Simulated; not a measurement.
# C2H4BBr at 2 levels of theory: results, times and hardware

C2H4BBr (SMILES BBr.C#C) has 8 atoms, and is taken here as neutral and with spin multiplicity 1. A run at the r²SCAN-D4/def2-SVP level (94 basis functions) finished in 1.6 s, on 2 threads of an Arm Neoverse V1.

Neighbour distances: B–Br 1.86 Å, C–C 1.20 Å, C–H 1.05 Å, B–H 1.17 Å. No bond of normal length joins C2H2 and BH2Br, which come within 2.54 Å. Single points, run with an electronic-structure code. Each one ran with 2 threads of an Arm Neoverse V1.

| Method | Basis | Energy (hartree) | Wall time | Notes |
| --- | --- | --- | --- | --- |
| r²SCAN-D4 | def2-SVP (94 functions) | −2677.07135 | 1.6 s | no search from other starts |
| HF | STO-3G (37 functions) | −2646.06942 | 0.16 s |  |

No cost ratio is given, since the runs differ in settings.

The r²SCAN-D4/def2-SVP run was launched with `dft run input.yaml --threads 2 --pin off --max-ram 4350MiB --events-out events.jsonl --progress --plain --runs-dir runs`.

Times are wall-clock times, each measured once on a host shared with other jobs, which makes it rough. The times of the program are those of a development build of December 2026. Unless noted, its times include a search for a lower state from other starts. Results belong to these settings; their convergence is not shown here.
